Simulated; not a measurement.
# CH2AlFSi: results and run times by method

CH2AlFSi (SMILES [F][Al+][C-]=[SiH2]) has 6 atoms, and is taken here as neutral and with spin multiplicity 3, which need not be its ground state. A run at the r²SCAN-D4/def2-SVP level (74 basis functions) needed 4.5 s, on 1 thread of an Arm Neoverse V1.

Neighbour distances: Al–F 1.68 Å, Si–C 1.77 Å, Al–C 1.98 Å, Si–H 1.46 Å. Single points, run with an electronic-structure code. Settings: unrestricted. Each run used 1 thread of an Arm Neoverse V1.
- r²SCAN-D4 (def2-SVP, 74 functions; no search from other starts): 4.5 s; energy −670.58388 hartree
- HF (STO-3G, 30 functions): 0.48 s; energy −661.04423 hartree

No cost ratio is given, since the runs differ in settings. ⟨S²⟩ of the unrestricted determinant reaches 2.77, against 2.00 for a pure spin state.

The r²SCAN-D4/def2-SVP run was launched with `dft run input.yaml --threads 1 --pin off --max-ram 2610MiB --events-out events.jsonl --progress --plain --runs-dir runs`.

Times are wall-clock times, each measured once on a shared host, where other jobs can slow it. The program was a development build of December 2026, and later builds may differ in speed. Unless noted, its times include a search for a lower state from other starts. Results belong to these settings; their convergence is not shown here.
